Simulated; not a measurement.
# How long does RPA@PBE take for Be2Se2?

Be2Se2 has 4 atoms, and is taken here with a charge of +1 and with spin multiplicity 4, which need not be its ground state. A run at the RPA@PBE/def2-TZVP level (134 basis functions) took 4.0 s, on 4 threads of an Arm Neoverse V2, building on an earlier run. Every run below took under a minute.

Neighbour distances: Be–Se 2.17 Å. Single points, run with an electronic-structure code. Settings: unrestricted; no search from other starts. Each one ran with 4 threads of an Arm Neoverse V2.

| Method | Basis | Energy (hartree) | Correlation energy (hartree) | Wall time | Notes |
| --- | --- | --- | --- | --- | --- |
| PBE-D4 | def2-TZVP (134 functions) | −4831.52052 | – | 3.8 s | started from an earlier run |
| B97M-V | def2-TZVP (134 functions) | −4831.46383 | – | 11 s | started from an earlier run |
| r²SCAN-D4 | def2-TZVP (134 functions) | −4832.26101 | – | 10 s | started from an earlier run |
| HF | STO-3G (46 functions) | −4775.86279 | – | 0.40 s |  |
| B3LYP-D4 | def2-TZVP (134 functions) | −4832.38060 | – | 3.5 s | started from an earlier run |
| PBE0-D4 | def2-TZVP (134 functions) | −4831.68359 | – | 4.2 s | started from an earlier run |
| r²SCAN0-D4 | def2-TZVP (134 functions) | −4832.24700 | – | 6.5 s | started from an earlier run |
| B2PLYP | def2-TZVP (134 functions) | −4831.51347 | – | 5.0 s | 18 frozen orbitals; started from an earlier run |
| MP2 | def2-TZVP (134 functions) | −4829.30629 | −0.58474 | 2.6 s | 18 frozen orbitals; started from an earlier run |
| RPA@PBE | def2-TZVP (134 functions) | −4829.64511 | −0.96725 | 4.0 s | 18 frozen orbitals; started from an earlier run |

No ratio to PBE-D4/def2-TZVP is drawn for the higher levels, because of a start from an earlier run.

The RPA@PBE/def2-TZVP run was launched with `dft run in.yaml --threads 4 --pin off --events-out ev --progress --plain --max-ram 3916MiB`.

Times are wall-clock times, each measured once on a host shared with other jobs, which makes it rough. The times of the program are those of a development build of December 2026. Results belong to these settings; their convergence is not shown here.
